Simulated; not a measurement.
# How long does r²SCAN take for Ti36CN36O?

The system is a slab of composition Ti36CN36O. A run at the r²SCAN level (74 atoms, 4×4×1 k mesh) finished in 2.9 min, on 8 threads of an Intel Xeon Platinum 8375C (Ice Lake). Every run below took under five minutes.

Cell: 74 atoms, edges of 8.994, 8.994 and 21.860 Å, angles of 90°. Single points with forces, computed with an electronic-structure code. Settings: a 4×4×1 k mesh; no spin polarisation.
- PBE (plane waves to 420 eV with PAW): 96 s on 8 threads of an Intel Xeon Platinum 8375C (Ice Lake); no gap, largest force 2.143 eV/Å
- revPBE-D3(BJ) (plane waves to 420 eV with PAW): 98 s on 8 threads of an Intel Xeon Platinum 8375C (Ice Lake); no gap, largest force 2.434 eV/Å
- r²SCAN (plane waves to 500 eV with PAW): 2.9 min on 8 threads of an Intel Xeon Platinum 8375C (Ice Lake); no gap, largest force 2.262 eV/Å
- r²SCAN (plane waves to 500 eV with PAW): 9.3 s on one NVIDIA H100 GPU and 4 threads of an AMD EPYC 7R13 (Zen 3); no gap, largest force 2.262 eV/Å

No ratio to PBE is drawn for r²SCAN (CPU) or r²SCAN (GPU), since the runs differ in hardware or settings. The forces show that the atoms are well away from equilibrium.

The r²SCAN (CPU) run was launched with `dft run input.yaml --threads 8 --pin off --max-ram 15360MiB --backend cpu --events-out ev --progress --plain --runs-dir out`.

Each time is the wall time of a single run on a host shared with other jobs, which makes it rough. Other jobs may have used the GPU too. The program was a development build of December 2026, and later builds may differ in speed. The results hold for the settings shown, and need not be converged.
